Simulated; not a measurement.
C8H21N3Sn at 3 levels of theory: results, times and hardware

C8H21N3Sn has 33 atoms, and is taken here with a charge of +1 and with spin multiplicity 2. A run at the PBE0-D4/def2-TZVP level (517 basis functions) finished in 11 s, on one NVIDIA H100 GPU and 2 threads of an AMD EPYC 7R13 (Zen 3). Every run below took under a minute.

Neighbour distances include: Sn–N 2.06 to 2.08 Å, Sn–C 2.16 Å, C–N 1.46 Å, C–C 1.35 to 1.53 Å. Single points, run with an electronic-structure code. Settings: def2-TZVP (517 functions); unrestricted; no search from other starts; density fitting; core potential. Each one ran with one NVIDIA H100 GPU and 2 threads of an AMD EPYC 7R13 (Zen 3).

Method      Energy (hartree)  Wall time  Notes
PBE-D4      −695.32049        5.5 s      started from an earlier run
PBE0-D4     −695.36509        11 s
r²SCANh-D4  −695.68949        7.5 s      started from an earlier run

No ratio to PBE-D4 is drawn for PBE0-D4 or r²SCANh-D4, because of different settings or a start from an earlier run.

The PBE0-D4 run was launched with:
    dft run in.yaml --threads 2 --pin off --events-out ev --progress --plain --max-ram 32768MiB --backend cuda --devices 0, --max-vram 18GiB

Each time is the wall time of a single run on a shared host, where other jobs can slow it. Other jobs may have used the GPU too. The times of the program are those of a development build of December 2026. The results hold for the settings shown, and need not be converged.
